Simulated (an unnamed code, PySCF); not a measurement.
What KT3 and PBE0 cost for C6H7FO2

C6H7FO2 (SMILES CC(=O)OC=CC=CF) has 16 atoms, and is taken here as neutral and with spin multiplicity 1. An NMR calculation at the PBE0/pcSseg-1 level (188 basis functions) took 24 s in PySCF, on 1 thread of an Arm Neoverse V1.

Neighbour distances: C–F 1.34 Å, C–O 1.20 to 1.37 Å, C–C 1.33 to 1.50 Å, C–H 1.08 to 1.09 Å. NMR calculations, run with PySCF 2.14.0 (with in-house routines). Settings: pcSseg-1 (188 functions); density fitting. Hardware for each run: 1 thread of an Arm Neoverse V1.

Method  Mean C shielding (ppm)  Mean H shielding (ppm)  HOMO–LUMO gap (eV)  Wall time  Notes
KT3     74.1                    26.98                   3.66                14 s       continuum solvent, chloroform
PBE0    67.8                    26.94                   5.55                24 s

No ratio is drawn from the two times, since the runs differ in settings.

Neighbour distances: C–F 1.34 Å, C–O 1.20 to 1.37 Å, C–C 1.33 to 1.50 Å, C–H 1.08 to 1.09 Å. Single point, run with the unnamed code. Settings: def2-SVP (161 functions); no search from other starts. r²SCAN-D4 result: energy −482.49676 hartree.

The r²SCAN-D4/def2-SVP run was launched with:
    dft run input.yaml --threads 4 --pin off --max-ram 7830MiB --events-out events.jsonl --progress --plain --runs-dir runs

Each time is the wall time of a single run on a shared host, where other jobs can slow it. The results hold for the settings shown, and need not be converged.
